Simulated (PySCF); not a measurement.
# C6H13FGe: results and run times by method

C6H13FGe has 21 atoms, and is taken here as neutral and with spin multiplicity 1. An NMR calculation at the PBE0/pcSseg-1 level (225 basis functions) took 2.0 min in PySCF, on 1 thread of an Intel Xeon at 2.5 GHz. Every run below took under five minutes.

Neighbour distances include: Ge–C 1.98 to 2.44 Å, C–F 1.38 Å, C–C 1.52 to 1.53 Å, Ge–H 1.54 Å. NMR calculations, run with PySCF 2.14.0 (with in-house routines). Settings: pcSseg-1 (225 functions); density fitting. Each run used 1 thread of an Intel Xeon at 2.5 GHz.
- B97-2: 1.8 min; mean C shielding 142.1 ppm, mean H shielding 29.43 ppm, HOMO–LUMO gap 7.94 eV
- PBE0 (continuum solvent, water): 2.0 min; mean C shielding 143.1 ppm, mean H shielding 29.28 ppm, HOMO–LUMO gap 8.25 eV

No cost ratio is given, since the runs differ in settings.

Times are wall-clock times, each measured once on a shared host, where other jobs can slow it. The results hold for the settings shown, and need not be converged.
